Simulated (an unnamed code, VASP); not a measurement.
# How long does HSE06 take for TaCo3?

The system is a crystal of composition TaCo3. A run at the HSE06 level (4 atoms, 4×4×4 k mesh) took 57 s in the unnamed code, on 2 threads of an Arm Neoverse V1.

Cell: 4 atoms, space group Pm-3m, edges of 3.670 Å, angles of 90°, 12.36 Å³ per atom. Single points with forces and stress, run with the unnamed code. Settings: spin-polarised.

| Method | Basis | k mesh | Gap (eV) | Pressure (GPa) | Net moment (μB) | Wall time | Hardware | Notes |
| --- | --- | --- | --- | --- | --- | --- | --- | --- |
| PBE | PAW, 420 eV | 12×12×12 | none | −4.9 | 1.49 | 3.7 min | 1 thread, Arm Neoverse V1 | also populations and analysis of states |
| r²SCAN | PAW, 500 eV | 12×12×12 | none | −9.6 | 1.85 | 2.6 min | 1 thread, Arm Neoverse V1 | also populations |
| HSE06 | PAW, 420 eV | 4×4×4 | none | −5.0 | 1.94 | 57 s | 2 threads, Arm Neoverse V1 | also DOS |
| PBE0 | PAW, 420 eV | 4×4×4 | none | −4.8 | 1.94 | 91 s | 2 threads, Arm Neoverse V1 | also DOS and fields on a grid |

No ratio to PBE is drawn for r²SCAN, HSE06 or PBE0, since the runs differ in hardware or settings.

The starting cell is the same as above. Relaxations of cell and atoms, computed with VASP 6.6.1. Further output: populations. Settings: plane waves to 600 eV with PAW (Co, Ta_pv); a 7×7×7 k mesh; spin-polarised.

| Method | Relaxed volume (Å³/atom) | Gap (eV) | Net moment (μB) | Hardware |
| --- | --- | --- | --- | --- |
| LDA | 11.26 | none | 0.00 | 1 MPI rank, Intel Xeon Platinum 8559C (Emerald Rapids) |
| r²SCAN | 11.87 | none | 1.80 | 1 MPI rank, Intel Xeon Platinum 8259CL (Cascade Lake) |

The HSE06 run was launched with `dft run input.yaml --threads 2 --pin off --max-ram 5632MiB --backend cpu --events-out ev --progress --plain --runs-dir out`.

Each time is the wall time of a single run on a shared host, where other jobs can slow it. The times of the unnamed code are those of a development build of December 2026. With spin, its times can include a search for a lower state. Some runs may not have reached the lowest state. The results hold for the settings shown, and need not be converged.
